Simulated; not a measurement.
# CH4AlBNa: results and run times by method

CH4AlBNa has 8 atoms, and is taken here as neutral and with spin multiplicity 2. A run at the r²SCAN-D4/def2-SVP level (81 basis functions) finished in 6.3 s, on 1 thread of an Arm Neoverse V1. Every run below took under ten seconds.

Neighbour distances include: Na–Al 2.78 Å, Al–C 1.99 Å, Na–C 2.48 Å, B–C 1.38 Å. Single points, computed with an electronic-structure code. Settings: unrestricted. Hardware for each run: 1 thread of an Arm Neoverse V1.

| Method | Basis | Energy (hartree) | Wall time | Notes |
| --- | --- | --- | --- | --- |
| r²SCAN-D4 | def2-SVP (81 functions) | −469.68692 | 6.3 s | no search from other starts |
| HF | STO-3G (32 functions) | −462.83530 | 0.63 s |  |

No ratio is drawn from the two times, since the runs differ in settings.

The r²SCAN-D4/def2-SVP run was launched with `dft run input.yaml --threads 1 --pin off --max-ram 2610MiB --events-out events.jsonl --progress --plain --runs-dir runs`.

Times are wall-clock times, each measured once on a shared host, where other jobs can slow it. The times of the program are those of a development build of December 2026. Unless noted, its times include a search for a lower state from other starts. The results hold for the settings shown, and need not be converged.
